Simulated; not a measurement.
# What LDA and CCSD(T) cost for CH4OSi

CH4OSi (SMILES O=C[SiH3]) has 7 atoms, and is taken here as neutral and with spin multiplicity 1. A run at the CCSD(T)/def2-TZVPP level (160 basis functions) finished in 14 s, on 2 threads of an AMD EPYC 7B13 (Zen 3).

Neighbour distances: Si–C 1.93 Å, C–O 1.20 Å, Si–H 1.48 to 1.49 Å, C–H 1.12 Å. Single points, computed with an electronic-structure code. Each run used 2 threads of an AMD EPYC 7B13 (Zen 3).

| Method | Basis | Energy (hartree) | Correlation energy (hartree) | HOMO–LUMO gap (eV) | Dipole (D) | Wall time | Notes |
| --- | --- | --- | --- | --- | --- | --- | --- |
| LDA | def2-TZVPP (160 functions) | −403.15548 | – | 2.65 | – | 0.75 s |  |
| revPBE-D4 | def2-TZVPP (160 functions) | −405.16537 | – | 2.82 | – | 1.1 s |  |
| B97M-V | def2-TZVPP (160 functions) | −405.14629 | – | 3.45 | – | 3.9 s |  |
| r²SCAN-D4 | def2-TZVPP (160 functions) | −405.15502 | – | 3.24 | 2.04 | 2.4 s | also forces |
| HSE06-D4 | def2-TZVPP (160 functions) | −404.98034 | – | 4.59 | – | 1.7 s |  |
| PBE0-D4 | def2-TZVPP (160 functions) | −404.99300 | – | 5.38 | – | 1.5 s |  |
| r²SCANh-D4 | def2-TZVPP (160 functions) | −405.14568 | – | 4.22 | – | 2.4 s |  |
| B2PLYP | def2-TZVPP (160 functions) | −405.04019 | – | – | – | 2.5 s | 7 frozen orbitals |
| MP2 | def2-QZVPP (304 functions) | −404.58331 | −0.55179 | – | – | 8.5 s | 7 frozen orbitals |
| RPA@PBE | def2-TZVPP (160 functions) | −404.84573 | −0.87137 | – | – | 2.6 s | 7 frozen orbitals |
| CCSD(T) | def2-TZVPP (160 functions) | −404.58266 | −0.56564 | – | – | 14 s | 7 frozen orbitals |

On like hardware and at like settings, B2PLYP/def2-TZVPP took about 2.2 times as long as revPBE-D4/def2-TZVPP, RPA@PBE/def2-TZVPP about 2.3 times and CCSD(T)/def2-TZVPP about 12 times. No ratio to revPBE-D4/def2-TZVPP is drawn for r²SCAN-D4/def2-TZVPP or MP2/def2-QZVPP, since the runs differ in settings.

The CCSD(T)/def2-TZVPP run was launched with `dft run in.yaml --threads 2 --pin off --events-out ev --progress --plain --max-ram 4352MiB`.

Times are wall-clock times, each measured once on a host shared with other jobs, which makes it rough. The times of the program are those of a development build of December 2026. Unless noted, its times include a search for a lower state from other starts. Results belong to these settings; their convergence is not shown here.
